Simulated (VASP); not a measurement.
Al9C8 at 2 levels of theory: results, times and hardware

The system is an interface cell of composition Al9C8. A run at the r²SCAN level (17 atoms, 9×9×1 k mesh) took 39 min in VASP, with 1 MPI rank on an AMD EPYC (Zen 5).

Cell: 17 atoms, edges of 4.852, 4.852 and 21.475 Å, angles of 90°, 90° and 120°. Single point with forces and stress, run with VASP 6.6.1. Settings: plane waves to 520 eV with PAW (Al, C); a 9×9×1 k mesh; no spin polarisation. PBEsol-D3(BJ) took 8.6 min with 1 MPI rank on an Intel Xeon. Result: no gap.

Another structure of this composition: 17 atoms, edges of 4.911, 4.911 and 21.508 Å, angles of 90°, 90° and 120°. Single point with forces and stress, run with VASP 6.6.1. Settings: plane waves to 580 eV with PAW (Al, C); a 9×9×1 k mesh; no spin polarisation. r²SCAN took 39 min with 1 MPI rank on an AMD EPYC (Zen 5). Result: no gap, largest force 0.006 eV/Å.

The time of r²SCAN includes a first step with PBE, which took 8.5 min.

Each step of the r²SCAN run was launched with:
    mpirun -np 1 vasp_std > vasp.out

Each time is the wall time of a single run on a host shared with other jobs, which makes it rough. Results belong to these settings; their convergence is not shown here.
